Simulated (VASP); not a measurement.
# The cost of calculations on AcTl3

The system is a crystal of composition AcTl3. A run at the HSE06 level (4 atoms, 4×4×4 k mesh) needed 1.8 h in VASP, with 1 MPI rank on an AMD EPYC (Zen 5).

Cell: 4 atoms, space group Pm-3m, edges of 5.024 Å, angles of 90°, 31.71 Å³ per atom. Single points, computed with VASP 6.6.1. Settings: no spin polarisation.
- PBE (plane waves to 500 eV with PAW (Ac, Tl_d); 8×8×8 mesh): 98 s with 1 MPI rank on an Intel Xeon; no gap, pressure 0.0 GPa
- r²SCAN (plane waves to 800 eV with PAW (Ac, Tl_d); 8×8×8 mesh): 17 min with 1 MPI rank on an Intel Xeon; no gap, pressure −1.0 GPa
- HSE06 (plane waves to 400 eV with PAW (Ac, Tl_d); 4×4×4 mesh): 1.8 h with 1 MPI rank on an AMD EPYC (Zen 5); no gap, pressure −1.1 GPa

No ratio to PBE is drawn for r²SCAN or HSE06, since the runs differ in hardware or settings. The times of r²SCAN and HSE06 include a first step with PBE, which took 4.4 min and 20 s.

Each step of the HSE06 run was launched with `mpirun -np 1 vasp_std > vasp.out`.

Each time is the wall time of a single run on a host shared with other jobs, which makes it rough. The results hold for the settings shown, and need not be converged.
